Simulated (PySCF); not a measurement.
Timings for EuH8O4: PBE, B3LYP and more

EuH8O4 has 13 atoms, and is taken here with a charge of +3 and with spin multiplicity 1. A run at the B3LYP level (129 basis functions) took 9.3 s in PySCF, on 2 threads of an Arm Neoverse V2, building on an earlier run.

Neighbour distances: Eu–O 2.32 Å, O–H 0.98 Å. Single points with forces, computed with PySCF 2.14.0. Settings: Eu lcecp-1-SVP with ECP52, O def2-SVP, H def2-SVP (129 functions); density fitting; 6 f electrons in the core, outside the multiplicity; started from an earlier run. Each one ran with 2 threads of an Arm Neoverse V2.

Method  Energy (hartree)  HOMO–LUMO gap (eV)  Wall time
BLYP    −339.73925        6.16                8.2 s
PBE     −339.51377        6.17                8.3 s
B3LYP   −339.84944        8.39                9.3 s
ωB97X   −339.76590        13.83               10 s

No ratio to PBE is drawn for B3LYP or ωB97X, because of a start from an earlier run.

The B3LYP run was launched with:
    OMP_NUM_THREADS=2 python run.py

Times are wall-clock times, each measured once on a shared host, where other jobs can slow it. The results hold for the settings shown, and need not be converged.
